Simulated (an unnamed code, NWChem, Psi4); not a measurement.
# What PBE and CCSD(T) cost for BPH6

BPH6 (SMILES [BH3-][PH3+]) has 8 atoms, and is taken here as neutral and with spin multiplicity 1. A run at the CCSD(T)/aug-cc-pVTZ level (234 basis functions) needed 13 min in the unnamed code, on 1 thread of an Arm Neoverse V1.

Neighbour distances: B–P 1.91 Å, P–H 1.41 Å, B–H 1.21 Å. Single points, computed with the unnamed code.

| Method | Basis | Energy (hartree) | Correlation energy (hartree) | HOMO–LUMO gap (eV) | Wall time | Hardware | Notes |
| --- | --- | --- | --- | --- | --- | --- | --- |
| PBE | def2-SVPD (92 functions) | −369.43736 | – | 6.65 | 5.7 s | 1 thread, Intel Xeon Platinum 8259CL (Cascade Lake) |  |
| SVWN5 | def2-SVPD (92 functions) | −368.04514 | – | 6.57 | 3.9 s | 1 thread, Intel Xeon Platinum 8259CL (Cascade Lake) |  |
| r²SCAN | def2-SVPD (92 functions) | −369.60763 | – | 7.53 | 9.0 s | 1 thread, Intel Xeon Platinum 8259CL (Cascade Lake) |  |
| HF | def2-SVPD (92 functions) | −368.75628 | – | 14.03 | 3.0 s | 1 thread, Intel Xeon Platinum 8259CL (Cascade Lake) |  |
| HSE06 | def2-SVPD (92 functions) | −369.47465 | – | 7.94 | 7.8 s | 1 thread, Intel Xeon Platinum 8259CL (Cascade Lake) |  |
| PBE0 | def2-SVPD (92 functions) | −369.48457 | – | 8.69 | 7.5 s | 1 thread, Intel Xeon Platinum 8259CL (Cascade Lake) |  |
| ωB97M-V | def2-SVPD (92 functions) | −369.58877 | – | 12.11 | 42 s | 1 thread, Intel Xeon Platinum 8259CL (Cascade Lake) |  |
| PBE-QIDH | def2-SVPD (92 functions) | −369.37841 | – | – | 9.3 s | 1 thread, Intel Xeon Platinum 8259CL (Cascade Lake) | 6 frozen orbitals |
| MP2 | def2-SVPD (92 functions) | −369.01519 | −0.25891 | – | 5.4 s | 1 thread, Intel Xeon Platinum 8259CL (Cascade Lake) | 6 frozen orbitals |
| RPA@PBE0 | def2-SVPD (92 functions) | −369.19579 | −0.45262 | – | 13 s | 1 thread, Intel Xeon Platinum 8259CL (Cascade Lake) | 6 frozen orbitals |
| CCSD(T) | def2-SVPD (92 functions) | −369.07035 | −0.31407 | – | 18 s | 1 thread, Intel Xeon Platinum 8259CL (Cascade Lake) | 6 frozen orbitals |
| CCSD(T) | aug-cc-pVTZ (234 functions) | −369.27220 | −0.36728 | – | 13 min | 1 thread, Arm Neoverse V1 | 6 frozen orbitals |

With matching settings and hardware, r²SCAN/def2-SVPD took about 2.3 times as long as SVWN5/def2-SVPD, and MP2/def2-SVPD about 1.4 times. No ratio to SVWN5/def2-SVPD is drawn for the other higher levels, because of different hardware or settings or possibly different loads on the hosts. MP2/def2-SVPD gives 82 % of the correlation energy of CCSD(T)/def2-SVPD.

The geometry is the same as above. Single points, computed with Psi4 1.11. Settings: def2-SVPD (92 functions).

| Method | Energy (hartree) | Correlation energy (hartree) | HOMO–LUMO gap (eV) | Dipole (D) | Notes |
| --- | --- | --- | --- | --- | --- |
| PBE | −369.43736 | – | 6.65 | 3.91 |  |
| r²SCAN | −369.60764 | – | 7.53 | 4.00 |  |
| HF | −368.75628 | – | 14.03 | 4.40 |  |
| PBE0 | −369.48457 | – | 8.69 | 4.07 | also forces |
| B2PLYP | −369.47744 | – | – | – | 6 frozen orbitals; density fitting for correlation |
| MP2 | −369.01519 | −0.25891 | – | – | 6 frozen orbitals |
| MP3 | −369.05532 | −0.29905 | – | – | 6 frozen orbitals |
| CCSD(T) | −369.07035 | −0.31407 | – | – | 6 frozen orbitals |

MP2 gives 82 % of the correlation energy of CCSD(T).

The geometry is the same as above. Single points, computed with NWChem 7.3.0. Settings: def2-SVPD (92 functions).

| Method | Energy (hartree) | Correlation energy (hartree) | HOMO–LUMO gap (eV) | Dipole (D) | Notes |
| --- | --- | --- | --- | --- | --- |
| revPBE | −369.58458 | – | – | 3.90 | also forces |
| r²SCAN | −369.60764 | – | 7.53 | 4.00 | also forces |
| HF | −368.75628 | – | 14.03 | 4.40 | also forces |
| PBE0 | −369.48457 | – | 8.69 | 4.07 | also forces |
| B2PLYP | −369.47748 | – | – | – | 6 frozen orbitals |
| MP2 | −369.01519 | −0.25891 | – | – | 6 frozen orbitals; also forces |
| CCSD(T) | −369.07035 | −0.31407 | – | – | 6 frozen orbitals |

MP2 gives 82 % of the correlation energy of CCSD(T).

Neighbour distances at the start: B–P 1.92 Å, P–H 1.43 Å, B–H 1.23 Å. Geometry optimisations, computed with the unnamed code.

| Method | Basis | Energy (hartree) | Dipole (D) | Wall time | Hardware | Notes |
| --- | --- | --- | --- | --- | --- | --- |
| PBE-D4 | def2-SVP (62 functions) | −369.43551 | 4.11 | 7.2 s | 2 threads, Intel Xeon at 2.5 GHz (Skylake/Cascade Lake) |  |
| r²SCAN-D4 | def2-TZVPP (157 functions) | −369.75612 | 3.93 | 28 s | 4 threads, Intel Xeon at 2.5 GHz (Skylake/Cascade Lake) |  |
| B3LYP-D4 | def2-TZVPP (157 functions) | −369.84471 | 4.00 | 32 s | 4 threads, Intel Xeon at 2.5 GHz (Skylake/Cascade Lake) |  |
| B2PLYP | def2-TZVPP (157 functions) | −369.64096 | – | 21 s | 4 threads, virtual AMD Turin (Zen 5) | 6 frozen orbitals |

No ratio to PBE-D4/def2-SVP is drawn for r²SCAN-D4/def2-TZVPP, B3LYP-D4/def2-TZVPP or B2PLYP/def2-TZVPP, since the runs differ in hardware and settings.

The CCSD(T)/aug-cc-pVTZ run was launched with `dft run job.yaml --threads 1 --pin off --max-ram 3480MiB --events-out events.jsonl --progress --plain --runs-dir runs`.

Each time is the wall time of a single run on a host shared with other jobs, which makes it rough. The times of the unnamed code are those of a development build of December 2026. Unless noted, its times include a search for a lower state from other starts. The results hold for the settings shown, and need not be converged.
